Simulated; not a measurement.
Timings for Sc3GaO6: PBE, HSE06 and more

The system is a crystal of composition Sc3GaO6. A run at the HSE06 level (10 atoms, 6×6×2 k mesh) finished in 88 s, on one NVIDIA H100 GPU and 2 threads of an AMD EPYC 7R13 (Zen 3). Every run below took under five minutes.

Cell: 10 atoms, space group Cm, edges of 5.928, 5.928 and 6.736 Å, angles of 105.3°, 105.3° and 30.4°, 11.53 Å³ per atom. Single points with forces, stress and bands on a path, run with an electronic-structure code. Settings: no spin polarisation.

Method  Basis        k mesh  Gap (eV)  Pressure (GPa)  Largest force (eV/Å)  Wall time  Hardware                                            Notes
PBE     PAW, 420 eV  8×8×4   3.80      4.4             0.259                 25 s       2 threads, AMD EPYC 7R13 (Zen 3)                    also fields on a grid
r²SCAN  PAW, 500 eV  8×8×4   4.34      0.0             0.002                 39 s       2 threads, AMD EPYC 7R13 (Zen 3)
HSE06   PAW, 420 eV  6×6×2   5.55      −0.6            0.104                 88 s       1 × NVIDIA H100 + 2 threads, AMD EPYC 7R13 (Zen 3)  also fields on a grid
PBE0    PAW, 420 eV  6×6×2   6.31      −0.7            0.103                 91 s       1 × NVIDIA H100 + 2 threads, AMD EPYC 7R13 (Zen 3)

No ratio to PBE is drawn for r²SCAN, HSE06 or PBE0, since the runs differ in hardware or settings.

Starting cell: 10 atoms, space group Cm, edges of 5.985, 5.985 and 6.791 Å, angles of 105.4°, 105.4° and 30.4°, 11.83 Å³ per atom. Relaxation of cell and atoms, run with an electronic-structure code. Further output: fields on a grid. Settings: plane waves to 500 eV with PAW; an 8×8×4 k mesh; no spin polarisation. r²SCAN took 3.9 min on 2 threads of an AMD EPYC 7R13 (Zen 3). Result: relaxed volume 11.53 Å³/atom, gap 4.34 eV.

The r²SCAN (relaxation) run was launched with:
    dft run input.yaml --threads 2 --pin off --max-ram 29491MiB --backend cpu --events-out ev --progress --plain --runs-dir out

Each time is the wall time of a single run on a host shared with other jobs, which makes it rough. Other jobs may have used the GPU too. The program was a development build of December 2026, and later builds may differ in speed. Gaps are read on the k mesh, which can miss the band edges. The results hold for the settings shown, and need not be converged.
